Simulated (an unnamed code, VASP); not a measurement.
# Timings for InBAs2: PBE, HSE06 and more

The system is a crystal of composition InBAs2. A run at the HSE06 level (8 atoms, 4×2×4 k mesh) needed 2.2 min in the unnamed code, on 4 threads of an Arm Neoverse V2.

Cell: 8 atoms, space group Pmn2_1, edges of 3.773, 7.847 and 5.415 Å, angles of 90°, 20.04 Å³ per atom. Single points with forces, stress and bands on a path, run with the unnamed code. Settings: no spin polarisation. Each one ran with 4 threads of an Arm Neoverse V2.
- PBE (plane waves to 420 eV with PAW; 8×4×6 mesh): 26 s; no gap, pressure 1.9 GPa, largest force 0.214 eV/Å
- r²SCAN (plane waves to 500 eV with PAW; 8×4×6 mesh): 31 s; gap 0.07 eV, pressure 0.0 GPa, largest force 0.013 eV/Å
- HSE06 (plane waves to 420 eV with PAW; 4×2×4 mesh): 2.2 min; gap 0.40 eV, pressure −0.5 GPa, largest force 0.096 eV/Å

No ratio to PBE is drawn for r²SCAN or HSE06, since the runs differ in settings.

Starting cell: 8 atoms, space group Pmn2_1, edges of 3.783, 7.938 and 5.446 Å, angles of 90°, 20.44 Å³ per atom. Relaxation of cell and atoms, run with VASP 6.6.1. Settings: plane waves to 550 eV with PAW (As, B, In_d); a 6×4×4 k mesh; no spin polarisation; r²SCAN. Result: relaxed volume 20.05 Å³/atom, gap 0.06 eV.

r²SCAN includes a first relaxation with PBE.

The HSE06 run was launched with `dft run input.yaml --threads 4 --pin off --max-ram 6451MiB --backend cpu --events-out ev --progress --plain --runs-dir out`.

Each time is the wall time of a single run on a host shared with other jobs, which makes it rough. The unnamed code was a development build of December 2026, and later builds may differ in speed. Gaps are read on the k mesh, which can miss the band edges. The results hold for the settings shown, and need not be converged.
